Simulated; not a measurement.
Timings for C2OS: HF and r²SCAN

C2OS (SMILES [O-]C1=C=[S+]1) has 4 atoms, and is taken here as neutral and with spin multiplicity 1. A run at the r²SCAN-D4/def2-SVP level (60 basis functions) took 1.8 s, on 1 thread of an Arm Neoverse V1. Every run below took under ten seconds.

Neighbour distances: C–S 1.70 to 1.88 Å, C–O 1.17 Å, C–C 1.40 Å. Single points, computed with an electronic-structure code. Each one ran with 1 thread of an Arm Neoverse V1.

Method     Basis                    Energy (hartree)  HOMO–LUMO gap (eV)  Wall time  Notes
r²SCAN-D4  def2-SVP (60 functions)  −549.14591        0.95                1.8 s      no search from other starts
HF         STO-3G (24 functions)    −541.62771        –                   0.12 s

No ratio is drawn from the two times, since the runs differ in settings.

The r²SCAN-D4/def2-SVP run was launched with:
    dft run input.yaml --threads 1 --pin off --max-ram 2610MiB --events-out events.jsonl --progress --plain --runs-dir runs

Times are wall-clock times, each measured once on a host shared with other jobs, which makes it rough. The program was a development build of December 2026, and later builds may differ in speed. Unless noted, its times include a search for a lower state from other starts. The results hold for the settings shown, and need not be converged.
